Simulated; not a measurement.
# What PBE and r²SCAN cost for Cu2S3

The system is a crystal of composition Cu2S3. A run at the r²SCAN level (5 atoms, 12×12×4 k mesh) finished in 27 s, on 1 thread of an Arm Neoverse V1. Every run below took under five minutes.

Cell: 5 atoms, space group P-3m1, edges of 3.443, 3.443 and 8.154 Å, angles of 90°, 90° and 120°, 16.74 Å³ per atom. Single points with forces and stress, run with an electronic-structure code. Settings: a 12×12×4 k mesh; no spin polarisation. Each one ran with 1 thread of an Arm Neoverse V1.

| Method | Basis | Gap (eV) | Pressure (GPa) | Largest force (eV/Å) | Wall time | Notes |
| --- | --- | --- | --- | --- | --- | --- |
| PBE | PAW, 420 eV | none | 0.0 | 0.002 | 67 s | also bands on a path, DOS, Bader charges and populations |
| r²SCAN | PAW, 500 eV | none | −2.0 | 0.098 | 27 s |  |

No cost ratio is given, since the runs differ in settings.

The r²SCAN run was launched with `dft run input.yaml --threads 1 --pin off --max-ram 2560MiB --backend cpu --events-out ev --progress --plain --runs-dir out`.

Each time is the wall time of a single run on a host shared with other jobs, which makes it rough. The program was a development build of December 2026, and later builds may differ in speed. Results belong to these settings; their convergence is not shown here.
